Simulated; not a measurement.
What PBE and CCSD(T) cost for C9H10O2Ru

C9H10O2Ru has 22 atoms, and is taken here as neutral and with spin multiplicity 3, which need not be its ground state. A run at the CCSD(T)/def2-SVP level (235 basis functions) needed 56 s, on one NVIDIA H100 GPU and 2 threads of an AMD EPYC 7R13 (Zen 3), building on an earlier run.

Neighbour distances: Ru–C 1.83 to 2.50 Å, C–O 1.17 to 1.18 Å, C–C 1.43 to 1.53 Å, C–H 1.10 to 1.12 Å. Single points, computed with an electronic-structure code. Settings: unrestricted; no search from other starts; core potential; started from an earlier run. Hardware for each run: one NVIDIA H100 GPU and 2 threads of an AMD EPYC 7R13 (Zen 3).

Method     Basis                      Energy (hartree)  Correlation energy (hartree)  Wall time  Notes
PBE-D4     def2-TZVP (441 functions)  −593.99288        –                             17 s       density fitting
r²SCAN-D4  def2-TZVP (441 functions)  −594.31888        –                             16 s       density fitting
HF         def2-TZVP (441 functions)  −590.59102        –                             12 s       density fitting
B3LYP-D4   def2-TZVP (441 functions)  −594.59313        –                             11 s       density fitting
HSE06-D4   def2-TZVP (441 functions)  −593.92106        –                             11 s       density fitting
PBE0-D4    def2-TZVP (441 functions)  −593.94886        –                             16 s       density fitting
MP2        def2-TZVP (441 functions)  −593.07181        −2.48054                      9.0 s      11 frozen orbitals
RPA@PBE    def2-TZVP (441 functions)  −594.14802        −3.72289                      13 s       11 frozen orbitals
CCSD(T)    def2-SVP (235 functions)   −592.15996        −2.15998                      56 s       11 frozen orbitals

No ratio to PBE-D4/def2-TZVP is drawn for the higher levels, because of different settings or a start from an earlier run.

The CCSD(T)/def2-SVP run was launched with:
    dft run in.yaml --threads 2 --pin off --events-out ev --progress --plain --max-ram 32768MiB --backend cuda --devices 0, --max-vram 18GiB

Times are wall-clock times, each measured once on a shared host, where other jobs can slow it. Other jobs may have used the GPU too. The times of the program are those of a development build of December 2026. Results belong to these settings; their convergence is not shown here.
